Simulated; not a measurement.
# How long does r²SCAN take for BaFe2N2?

The system is a crystal of composition BaFe2N2. A run at the r²SCAN level (5 atoms, 12×12×6 k mesh) needed 35 s, on 1 thread of an Arm Neoverse V1.

Cell: 5 atoms, space group P-3m1, edges of 3.358, 3.358 and 6.707 Å, angles of 90°, 90° and 120°, 13.10 Å³ per atom. Single points with forces and stress, computed with an electronic-structure code. Settings: a 12×12×6 k mesh; no spin polarisation. Each one ran with 1 thread of an Arm Neoverse V1.

| Method | Basis | Gap (eV) | Pressure (GPa) | Largest force (eV/Å) | Wall time |
| --- | --- | --- | --- | --- | --- |
| PBE | PAW, 420 eV | none | −2.3 | 0.119 | 14 s |
| r²SCAN | PAW, 500 eV | none | −5.6 | 0.311 | 35 s |

No ratio is drawn from the two times, since the runs differ in settings.

The r²SCAN run was launched with `dft run input.yaml --threads 1 --pin off --max-ram 2560MiB --backend cpu --events-out ev --progress --plain --runs-dir out`.

Each time is the wall time of a single run on a host shared with other jobs, which makes it rough. The times of the program are those of a development build of December 2026. The results hold for the settings shown, and need not be converged.
